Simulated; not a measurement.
# Timings for C2H8GaN: LDA, RPA@PBE and more

C2H8GaN (SMILES C[CH](N)[GaH2]) has 12 atoms, and is taken here as neutral and with spin multiplicity 1. A run at the RPA@PBE/def2-TZVPP level (253 basis functions) needed 8.5 s, on 2 threads of an AMD EPYC 7R13 (Zen 3). Every run below took under a minute.

Neighbour distances include: Ga–C 1.97 Å, C–N 1.48 Å, C–C 1.51 Å, Ga–H 1.57 to 1.58 Å. Single points, computed with an electronic-structure code.

| Method | Basis | Energy (hartree) | Correlation energy (hartree) | HOMO–LUMO gap (eV) | Dipole (D) | Wall time | Hardware | Notes |
| --- | --- | --- | --- | --- | --- | --- | --- | --- |
| LDA | def2-TZVPP (253 functions) | −2056.39945 | – | 3.13 | – | 2.1 s | 2 threads, AMD EPYC 7R13 (Zen 3) |  |
| revPBE-D4 | def2-TZVPP (253 functions) | −2060.49661 | – | 3.28 | – | 3.7 s | 2 threads, AMD EPYC 7R13 (Zen 3) |  |
| B97M-V | def2-TZVPP (253 functions) | −2060.27881 | – | 3.53 | – | 13 s | 2 threads, AMD EPYC 7R13 (Zen 3) |  |
| r²SCAN-D4 | def2-TZVPP (253 functions) | −2060.56122 | – | 3.65 | 0.75 | 7.5 s | 2 threads, AMD EPYC 7R13 (Zen 3) | also forces |
| HSE06-D4 | def2-TZVPP (253 functions) | −2060.23120 | – | 4.31 | – | 6.0 s | 2 threads, AMD EPYC 7R13 (Zen 3) |  |
| PBE0-D4 | def2-TZVPP (253 functions) | −2060.24057 | – | 5.07 | – | 7.0 s | 2 threads, AMD EPYC 7R13 (Zen 3) |  |
| r²SCAN0-D4 | def2-TZVPP (253 functions) | −2060.52022 | – | 5.35 | – | 8.0 s | 2 threads, AMD EPYC 7R13 (Zen 3) |  |
| B2PLYP | def2-TZVPP (253 functions) | −2060.16130 | – | – | – | 10 s | 2 threads, AMD EPYC 7R13 (Zen 3) | 12 frozen orbitals |
| MP2 | def2-QZVPP (500 functions) | −2059.24573 | −1.09726 | – | – | 11 s | 1 × NVIDIA H100 + 2 threads, AMD EPYC 7R13 (Zen 3) | 12 frozen orbitals |
| RPA@PBE | def2-TZVPP (253 functions) | −2059.37203 | −1.33384 | – | – | 8.5 s | 2 threads, AMD EPYC 7R13 (Zen 3) | 12 frozen orbitals |
| CCSD(T) | def2-SVP (114 functions) | −2058.44774 | −0.74697 | – | – | 13 s | 2 threads, AMD EPYC 7R13 (Zen 3) | 12 frozen orbitals |

With matching settings and hardware, B97M-V/def2-TZVPP took about 6.1 times as long as LDA/def2-TZVPP, HSE06-D4/def2-TZVPP about 2.8 times and B2PLYP/def2-TZVPP about 4.7 times. No ratio to LDA/def2-TZVPP is drawn for some of the others, because of different hardware or settings or possibly different loads on the hosts. A busy host probably lengthened the run of MP2/def2-QZVPP.

The RPA@PBE/def2-TZVPP run was launched with `dft run in.yaml --threads 2 --pin off --events-out ev --progress --plain --max-ram 32768MiB --backend cpu`.

Each time is the wall time of a single run on a shared host, where other jobs can slow it. Other jobs may have used the GPU too. The program was a development build of December 2026, and later builds may differ in speed. Unless noted, its times include a search for a lower state from other starts. Results belong to these settings; their convergence is not shown here.
